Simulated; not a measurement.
# The cost of calculations on BSnH4F

BSnH4F (SMILES [BH2][SnH2][F]) has 7 atoms, and is taken here as neutral and with spin multiplicity 1. A run at the CCSD(T)/def2-TZVPP level (168 basis functions) finished in 57 s, on 2 threads of an Arm Neoverse V2. Every run below took under a minute.

Neighbour distances: Sn–F 1.94 Å, B–Sn 2.24 Å, Sn–H 1.71 Å, B–H 1.19 Å. Single points, run with an electronic-structure code. Settings: def2-TZVPP (168 functions); core potential. Each run used 2 threads of an Arm Neoverse V2.
- PBE-D4: 1.7 s; energy −341.27328 hartree
- r²SCAN-D4: 3.6 s; energy −341.44187 hartree
- B3LYP-D4: 2.5 s; energy −341.51497 hartree
- PBE0-D4: 2.1 s; energy −341.29341 hartree, HOMO–LUMO gap 5.38 eV
- ωB97M-V: 8.0 s; energy −341.32380 hartree
- CCSD(T) (6 frozen orbitals): 57 s; energy −340.55982 hartree, correlation energy −0.72264 hartree

With matching settings and hardware, r²SCAN-D4 took about 2.1 times as long as PBE-D4, ωB97M-V about 4.7 times and CCSD(T) about 34 times.

The CCSD(T) run was launched with `dft run in.yaml --threads 2 --pin off --events-out ev --progress --plain --max-ram 4352MiB`.

Times are wall-clock times, each measured once on a shared host, where other jobs can slow it. The program was a development build of December 2026, and later builds may differ in speed. Unless noted, its times include a search for a lower state from other starts. Results belong to these settings; their convergence is not shown here.
